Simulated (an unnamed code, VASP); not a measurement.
The cost of calculations on CaHg2S3

The system is a crystal of composition CaHg2S3. A relaxation of cell and atoms at the r²SCAN+rVV10 level (6 atoms, 8×8×8 k mesh) finished in 5.5 min in the unnamed code, on 2 threads of an Intel Xeon at 2.5 GHz (Skylake/Cascade Lake).

Starting cell: 6 atoms, space group Immm, edges of 6.702 Å, angles of 145.8°, 130.8° and 61.3°, 21.15 Å³ per atom. Relaxation of cell and atoms, computed with the unnamed code. Settings: plane waves to 500 eV with PAW; an 8×8×8 k mesh; no spin polarisation. r²SCAN+rVV10 took 5.5 min on 2 threads of an Intel Xeon at 2.5 GHz (Skylake/Cascade Lake). Result: relaxed volume 21.53 Å³/atom, no gap.

The cell is the same as at the start above. Single point with forces and stress, computed with VASP 6.6.1. Settings: plane waves to 500 eV with PAW (Ca_sv, Hg, S); a 6×6×6 k mesh; no spin polarisation; PBEsol. Result: no gap, pressure 0.4 GPa, largest force 0.020 eV/Å.

The r²SCAN+rVV10 run was launched with:
    dft run input.yaml --threads 2 --pin off --max-ram 2211MiB --backend cpu --events-out ev --progress --plain --runs-dir out

Times are wall-clock times, each measured once on a shared host, where other jobs can slow it. The unnamed code was a development build of December 2026, and later builds may differ in speed. Results belong to these settings; their convergence is not shown here.
